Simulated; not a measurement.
# The cost of calculations on C3H2Li2

C3H2Li2 has 7 atoms, and is taken here as neutral and with spin multiplicity 1. A run at the r²SCAN-D4/def2-SVP level (70 basis functions) finished in 1.5 s, on 1 thread of an Intel Xeon 6975P-C (Granite Rapids).

Neighbour distances: C–C 1.26 to 1.34 Å, Li–C 1.92 to 2.24 Å, Li–Li 2.51 Å, C–H 1.08 Å. Single points, run with an electronic-structure code. Each one ran with 1 thread of an Intel Xeon 6975P-C (Granite Rapids).
- r²SCAN-D4 (def2-SVP, 70 functions; no search from other starts): 1.5 s; energy −130.28016 hartree
- HF (STO-3G, 27 functions): 0.14 s; energy −127.87383 hartree

No ratio is drawn from the two times, since the runs differ in settings.

The r²SCAN-D4/def2-SVP run was launched with `dft run input.yaml --threads 1 --pin off --max-ram 2610MiB --events-out events.jsonl --progress --plain --runs-dir runs`.

Times are wall-clock times, each measured once on a shared host, where other jobs can slow it. The times of the program are those of a development build of December 2026. Unless noted, its times include a search for a lower state from other starts. The results hold for the settings shown, and need not be converged.
